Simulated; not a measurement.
# CH4AlNSeSi at 2 levels of theory: results, times and hardware

CH4AlNSeSi (SMILES [AlH2][N]1[SiH2]C1=[Se]) has 9 atoms, and is taken here as neutral and with spin multiplicity 3, which need not be its ground state. A run at the B3LYP5/def2-TZVP level (208 basis functions) needed 60 s, on 4 threads of an Arm Neoverse V1. Every run below took under five minutes.

Neighbour distances include: C–Se 1.76 Å, Si–N 1.76 Å, Al–N 1.82 Å, Si–C 1.82 Å. Single points, computed with an electronic-structure code. Settings: unrestricted. Each one ran with 4 threads of an Arm Neoverse V1.
- B3LYP5 (def2-TZVP, 208 functions): 60 s; energy −3028.47856 hartree
- ωB97X (cc-pVDZ, 111 functions): 13 s; energy −3028.58045 hartree

No cost ratio is given, since the runs differ in settings.

The B3LYP5/def2-TZVP run was launched with `dft run in.yaml --threads 4 --pin off --events-out ev --progress --plain --max-ram 10444MiB`.

Each time is the wall time of a single run on a host shared with other jobs, which makes it rough. The program was a development build of December 2026, and later builds may differ in speed. Unless noted, its times include a search for a lower state from other starts. The results hold for the settings shown, and need not be converged.
